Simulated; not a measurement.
# Si215O: results and run times by method

The system is a supercell of composition Si215O with a charge of +2 per cell. A run at the HSE06 level (216 atoms, 1×1×1 shifted k mesh) needed 3.9 min, on one NVIDIA GB200 GPU and 8 threads of an Arm Neoverse V2. Every run below took under five minutes.

Cell: 216 atoms, edges of 16.298 Å, angles of 90°, 20.04 Å³ per atom. Single point with forces, populations and analysis of states, run with an electronic-structure code. Settings: plane waves to 420 eV with PAW; a 1×1×1 shifted k mesh; no spin polarisation; symmetry off. HSE06 took 3.9 min on one NVIDIA GB200 GPU and 8 threads of an Arm Neoverse V2. Result: gap 0.11 eV, largest force 0.236 eV/Å.

At one k point in this cell, the results of HSE06 may be off.

Another structure of this composition, at the start: 216 atoms, edges of 16.409 Å, angles of 90°, 20.46 Å³ per atom. Relaxation of the atoms, run with an electronic-structure code. Settings: plane waves to 420 eV with PAW (an earlier set); a 1×1×1 k mesh; no spin polarisation. PBE took 2.8 min on 8 threads of an AMD EPYC 9R45 (Zen 5). Result: gap 0.06 eV.

The HSE06 run was launched with `dft run in.yaml --threads 8 --pin off --max-ram 118750MiB --runs-dir r --events-out ev --progress --plain --backend cuda --devices 0, --max-vram 170GiB`.

Times are wall-clock times, each measured once on a shared host, where other jobs can slow it. Other jobs may have used the GPU too. The times of the program are those of a development build of December 2026. Gaps lie between the cell's highest filled and lowest empty level on the k mesh. The results hold for the settings shown, and need not be converged.
